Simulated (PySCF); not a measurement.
# How long does PBE0 take for C7H9NO?

C7H9NO (SMILES N#CC1CCC2OC2C1) has 18 atoms, and is taken here as neutral and with spin multiplicity 1. A TDDFT calculation at the PBE0/def2-SVPD level (255 basis functions) needed 58 s in PySCF, on 1 thread of an Arm Neoverse V2. Every run below took under a minute.

Neighbour distances: C–O 1.40 Å, C–N 1.14 Å, C–C 1.45 to 1.54 Å, C–H 1.09 to 1.10 Å. TDDFT calculation with polarisability, computed with PySCF 2.14.0 (with in-house routines). Settings: def2-SVPD (255 functions); density fitting. PBE0 (6 singlets and 2 triplets) took 58 s on 1 thread of an Arm Neoverse V2. Result: lowest singlet excitation 7.46 eV, HOMO–LUMO gap 8.46 eV.

Neighbour distances: C–O 1.40 Å, C–N 1.14 Å, C–C 1.45 to 1.54 Å, C–H 1.09 to 1.10 Å. TDDFT calculation with polarisability and fields on a grid, computed with PySCF 2.14.0 (with in-house routines). Settings: 6-311G** (216 functions); density fitting. LDA (1 singlet) took 37 s on 1 thread of an AMD EPYC 9R14 (Zen 4). Result: lowest singlet excitation 5.96 eV, HOMO–LUMO gap 5.94 eV.

Each time is the wall time of a single run on a host shared with other jobs, which makes it rough. The results hold for the settings shown, and need not be converged.
